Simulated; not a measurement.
Li65O32 at 2 levels of theory: results, times and hardware

The system is a supercell of composition Li65O32 with a charge of +1 per cell. A run at the HSE06 level (97 atoms, 1×1×1 shifted k mesh) took 3.3 min, on 7 threads of an Arm Neoverse V2. Every run below took under five minutes.

Cell: 97 atoms, edges of 9.160 Å, angles of 90°, 7.92 Å³ per atom. Single points with forces, populations and analysis of states, computed with an electronic-structure code. Settings: a 1×1×1 shifted k mesh; no spin polarisation; symmetry off.

Method  Basis        Gap (eV)  Largest force (eV/Å)  Wall time  Hardware                                            Notes
r²SCAN  PAW, 500 eV  6.42      0.021                 17 s       1 × NVIDIA H100 + 2 threads, AMD EPYC 7R13 (Zen 3)  also fields on a grid
HSE06   PAW, 420 eV  7.34      0.022                 3.3 min    7 threads, Arm Neoverse V2
HSE06   PAW, 420 eV  7.34      0.022                 48 s       1 × NVIDIA H100 + 2 threads, AMD EPYC 7R13 (Zen 3)

No ratio to r²SCAN is drawn for HSE06 (CPU) or HSE06 (GPU), since the runs differ in hardware or settings.

Another structure of this composition, at the start: 97 atoms, edges of 9.145 Å, angles of 90°, 7.89 Å³ per atom. Relaxation of the atoms, computed with an electronic-structure code. Settings: plane waves to 500 eV with PAW; a 1×1×1 k mesh; no spin polarisation. r²SCAN took 46 s on 4 threads of an Arm Neoverse V2. Result: gap 5.75 eV.

The HSE06 (CPU) run was launched with:
    dft run in.yaml --threads 7 --pin off --max-ram 13300MiB --runs-dir r --events-out ev --progress --plain

Times are wall-clock times, each measured once on a shared host, where other jobs can slow it. Other jobs may have used the GPU too. The times of the program are those of a development build of December 2026. Gaps lie between the cell's highest filled and lowest empty level on the k mesh. The results hold for the settings shown, and need not be converged.
